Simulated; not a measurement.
# C2H3Si at 6 levels of theory: results, times and hardware

C2H3Si has 6 atoms, and is taken here as neutral and with spin multiplicity 2. A run at the CCSD(T)/def2-TZVPP level (146 basis functions) took 59 s, on 2 threads of an Arm Neoverse V2. Every run below took under a minute.

Neighbour distances: Si–C 1.68 to 1.88 Å, C–H 1.09 Å. Single points, computed with an electronic-structure code. Settings: def2-TZVPP (146 functions); unrestricted. Each run used 2 threads of an Arm Neoverse V2.
- PBE-D4: 6.0 s; energy −367.07748 hartree
- r²SCAN-D4: 20 s; energy −367.25166 hartree
- B3LYP-D4: 9.0 s; energy −367.35324 hartree
- PBE0-D4: 16 s; energy −367.10164 hartree
- ωB97M-V: 34 s; energy −367.25635 hartree
- CCSD(T) (7 frozen orbitals): 59 s; energy −366.70156 hartree, correlation energy −0.42903 hartree

No ratio to PBE-D4 is drawn for the higher levels, because of different settings or searches for a lower state. ⟨S²⟩ of the unrestricted determinant reaches 2.08, against 0.75 for a pure spin state. The T1 diagnostic reaches 0.083, so coupled cluster is less dependable here than usual.

The CCSD(T) run was launched with `dft run in.yaml --threads 2 --pin off --events-out ev --progress --plain --max-ram 4352MiB`.

Each time is the wall time of a single run on a host shared with other jobs, which makes it rough. The times of the program are those of a development build of December 2026. Unless noted, its times include a search for a lower state from other starts. Results belong to these settings; their convergence is not shown here.
